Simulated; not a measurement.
# What PBE and MP2 cost for As5P

As5P has 6 atoms, and is taken here with a charge of +1 and with spin multiplicity 2. A run at the MP2/def2-TZVP level (277 basis functions) took 51 s, on 4 threads of an Arm Neoverse V2, building on an earlier run. Every run below took under a minute.

Neighbour distances: As–As 2.28 to 2.50 Å, As–P 2.18 to 2.34 Å. Single points, run with an electronic-structure code. Settings: unrestricted; no search from other starts; started from an earlier run. Each run used 4 threads of an Arm Neoverse V2.
- PBE-D4 (def2-SVP, 178 functions; also forces): 7.5 s; energy −11517.27796 hartree
- B97M-V (def2-SVP, 178 functions): 32 s; energy −11516.90731 hartree
- r²SCAN-D4 (def2-SVP, 178 functions): 21 s; energy −11519.02662 hartree
- PBE0-D4 (def2-SVP, 178 functions): 18 s; energy −11517.59203 hartree
- B2PLYP (def2-SVP, 178 functions; 50 frozen orbitals): 27 s; energy −11517.01301 hartree
- MP2 (def2-TZVP, 277 functions; 50 frozen orbitals): 51 s; energy −11512.92126 hartree, correlation energy −1.35816 hartree

No ratio to PBE-D4/def2-SVP is drawn for the higher levels, since the runs differ in settings. ⟨S²⟩ of the unrestricted determinant reaches 1.92, against 0.75 for a pure spin state.

The MP2/def2-TZVP run was launched with `dft run in.yaml --threads 4 --pin off --events-out ev --progress --plain --max-ram 4787MiB`.

Times are wall-clock times, each measured once on a shared host, where other jobs can slow it. The times of the program are those of a development build of December 2026. The results hold for the settings shown, and need not be converged.
